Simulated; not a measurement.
# C2H6Sn2 at 2 levels of theory: results, times and hardware

C2H6Sn2 (SMILES [SnH][SnH]1[CH2][CH2]1) has 10 atoms, and is taken here as neutral and with spin multiplicity 1. A run at the r²SCAN-D4/def2-SVP level (110 basis functions) finished in 1.9 s, on 2 threads of an Intel Xeon at 2.7 GHz. Every run below took under ten seconds.

Neighbour distances include: Sn–Sn 2.90 Å, Sn–C 2.30 to 2.51 Å, C–C 1.42 Å, Sn–H 1.77 to 1.81 Å. Single points, run with an electronic-structure code. Hardware for each run: 2 threads of an Intel Xeon at 2.7 GHz.
- r²SCAN-D4 (def2-SVP, 110 functions; no search from other starts; core potential): 1.9 s; energy −508.41537 hartree
- HF (STO-3G, 70 functions): 1.9 s; energy −12004.76753 hartree

No cost ratio is given, since the runs differ in settings.

The r²SCAN-D4/def2-SVP run was launched with `dft run input.yaml --threads 2 --pin off --max-ram 4350MiB --events-out events.jsonl --progress --plain --runs-dir runs`.

Each time is the wall time of a single run on a host shared with other jobs, which makes it rough. The program was a development build of December 2026, and later builds may differ in speed. Unless noted, its times include a search for a lower state from other starts. The results hold for the settings shown, and need not be converged.
